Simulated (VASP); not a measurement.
# What PBE and r²SCAN cost for W

The system is a periodic cell of composition W. A run at the r²SCAN level (1 atom, 1×1×1 k mesh) needed 37 min in VASP, with 1 MPI rank on an Intel Xeon Platinum 8488C (Sapphire Rapids).

Cell: 1 atom, edges of 15.000, 15.500 and 16.000 Å, angles of 90°. Single points with populations, computed with VASP 6.6.1. Settings: plane waves to 520 eV with PAW (W_sv); a 1×1×1 k mesh; spin-polarised; symmetry off.
- PBE: 23 min with 1 MPI rank on an Intel Xeon Platinum 8259CL (Cascade Lake); gap 1.55 eV, net moment 6.00 μB
- PBEsol (also fields on a grid): 13 min with 1 MPI rank on an Intel Xeon Platinum 8559C (Emerald Rapids); gap 1.57 eV, net moment 6.00 μB
- r²SCAN: 37 min with 1 MPI rank on an Intel Xeon Platinum 8488C (Sapphire Rapids); gap 2.81 eV, net moment 6.00 μB

No ratio to PBE is drawn for r²SCAN, since the runs differ in hardware and settings. The gap is 1.26 eV wider with r²SCAN than with PBE. The time of r²SCAN includes a first step with PBE, which took 10 min.

Each step of the r²SCAN run was launched with `mpirun -np 1 vasp_gam > vasp.out`.

Times are wall-clock times, each measured once on a host shared with other jobs, which makes it rough. Gaps lie between the cell's highest filled and lowest empty level on the k mesh. Results belong to these settings; their convergence is not shown here.
